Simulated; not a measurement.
# Timings for Cr2O: HF, RPA@PBE and more

Cr2O has 3 atoms, and is taken here with a charge of +1 and with spin multiplicity 6, which need not be its ground state. A run at the RPA@PBE/def2-TZVP level (121 basis functions) finished in 20 s, on 4 threads of an Arm Neoverse V2.

Neighbour distances: Cr–O 1.66 to 1.90 Å. Single points, run with an electronic-structure code. Settings: unrestricted. Hardware for each run: 4 threads of an Arm Neoverse V2.
- HF (STO-3G, 41 functions): 10 s; energy −2138.50326 hartree
- MP2 (def2-TZVP, 121 functions; 11 frozen orbitals; no search from other starts): 9.0 s; energy −2162.14099 hartree, correlation energy −0.86335 hartree
- RPA@PBE (def2-TZVP, 121 functions; 11 frozen orbitals; no search from other starts): 20 s; energy −2162.59618 hartree, correlation energy −1.54569 hartree

At the same numerical settings on the same kind of machine, RPA@PBE/def2-TZVP took about 2.2 times as long as MP2/def2-TZVP. ⟨S²⟩ of the unrestricted determinant reaches 10.77, against 8.75 for a pure spin state.

Neighbour distances at the start: Cr–O 1.68 to 1.93 Å. Geometry optimisation, computed with an electronic-structure code. Settings: def2-TZVP (121 functions); unrestricted; no search from other starts. PBE0-D4 took 24 s on 4 threads of an Arm Neoverse V2. Result: energy −2163.39929 hartree.

⟨S²⟩ of the unrestricted determinant reaches 10.70, against 8.75 for a pure spin state.

The RPA@PBE/def2-TZVP run was launched with `dft run in.yaml --threads 4 --pin off --events-out ev --progress --plain --max-ram 3916MiB`.

Each time is the wall time of a single run on a shared host, where other jobs can slow it. The program was a development build of December 2026, and later builds may differ in speed. Unless noted, its times include a search for a lower state from other starts. Results belong to these settings; their convergence is not shown here.
